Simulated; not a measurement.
# CH3Cl2Si: results and run times by method

CH3Cl2Si (SMILES ClC[SiH]Cl) has 7 atoms, and is taken here as neutral and with spin multiplicity 2. A run at the r²SCAN-D4/def2-SVP level (83 basis functions) took 4.5 s, on 1 thread of an Intel Xeon Platinum 8259CL (Cascade Lake).

Neighbour distances include: Si–Cl 2.03 Å, C–Cl 1.79 Å, Si–C 1.92 Å, Si–H 1.46 Å. Single points, run with an electronic-structure code. Settings: unrestricted. Hardware for each run: 1 thread of an Intel Xeon Platinum 8259CL (Cascade Lake).

| Method | Basis | Energy (hartree) | Wall time | Notes |
| --- | --- | --- | --- | --- |
| r²SCAN-D4 | def2-SVP (83 functions) | −1249.28474 | 4.5 s | no search from other starts |
| HF | STO-3G (35 functions) | −1233.93427 | 0.46 s |  |

No cost ratio is given, since the runs differ in settings.

The r²SCAN-D4/def2-SVP run was launched with `dft run input.yaml --threads 1 --pin off --max-ram 2610MiB --events-out events.jsonl --progress --plain --runs-dir runs`.

Each time is the wall time of a single run on a host shared with other jobs, which makes it rough. The program was a development build of December 2026, and later builds may differ in speed. Unless noted, its times include a search for a lower state from other starts. The results hold for the settings shown, and need not be converged.
